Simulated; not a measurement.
# Timings for C2H4NaO: HF and r²SCAN

C2H4NaO has 8 atoms, and is taken here with a charge of +1 and with spin multiplicity 1. A run at the r²SCAN-D4/def2-SVP level (77 basis functions) took 4.5 s, on 1 thread of an AMD EPYC (Zen 3). Every run below took under ten seconds.

Neighbour distances include: Na–O 2.03 Å, Na–C 2.83 Å, C–O 1.39 Å, C–C 1.31 Å. Single points, run with an electronic-structure code. Hardware for each run: 1 thread of an AMD EPYC (Zen 3).

| Method | Basis | Energy (hartree) | Wall time | Notes |
| --- | --- | --- | --- | --- |
| r²SCAN-D4 | def2-SVP (77 functions) | −315.63610 | 4.5 s | no search from other starts |
| HF | STO-3G (28 functions) | −310.75684 | 0.64 s |  |

No ratio is drawn from the two times, since the runs differ in settings.

The r²SCAN-D4/def2-SVP run was launched with `dft run input.yaml --threads 1 --pin off --max-ram 2610MiB --events-out events.jsonl --progress --plain --runs-dir runs`.

Times are wall-clock times, each measured once on a host shared with other jobs, which makes it rough. The times of the program are those of a development build of December 2026. Unless noted, its times include a search for a lower state from other starts. Results belong to these settings; their convergence is not shown here.
